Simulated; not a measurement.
# C2H7AlClN at 3 levels of theory: results, times and hardware

C2H7AlClN has 12 atoms, and is taken here with a charge of +1 and with spin multiplicity 2. A run at the ωB97/6-31++G** level (140 basis functions) needed 10 s, on 4 threads of an Arm Neoverse V1. Every run below took under a minute.

Neighbour distances include: Al–Cl 2.11 Å, Al–N 1.76 Å, Al–C 1.94 Å, C–N 1.45 Å. Single points, run with an electronic-structure code.

| Method | Basis | Energy (hartree) | Wall time | Hardware | Notes |
| --- | --- | --- | --- | --- | --- |
| BLYP | def2-QZVPD (575 functions) | −837.64289 | 52 s | 4 threads, Arm Neoverse V2 | unrestricted |
| PBE | def2-SVP (113 functions) | −836.75943 | 16 s | 4 threads, Arm Neoverse V1 | restricted open-shell; also forces |
| ωB97 | 6-31++G** (140 functions) | −837.52674 | 10 s | 4 threads, Arm Neoverse V1 | unrestricted; density fitting; also forces |

No ratio to PBE/def2-SVP is drawn for ωB97/6-31++G**, since the runs differ in settings.

The ωB97/6-31++G** run was launched with `dft run in.yaml --threads 4 --pin off --events-out ev --progress --plain --max-ram 10444MiB`.

Each time is the wall time of a single run on a host shared with other jobs, which makes it rough. The program was a development build of December 2026, and later builds may differ in speed. Unless noted, its times include a search for a lower state from other starts. Results belong to these settings; their convergence is not shown here.
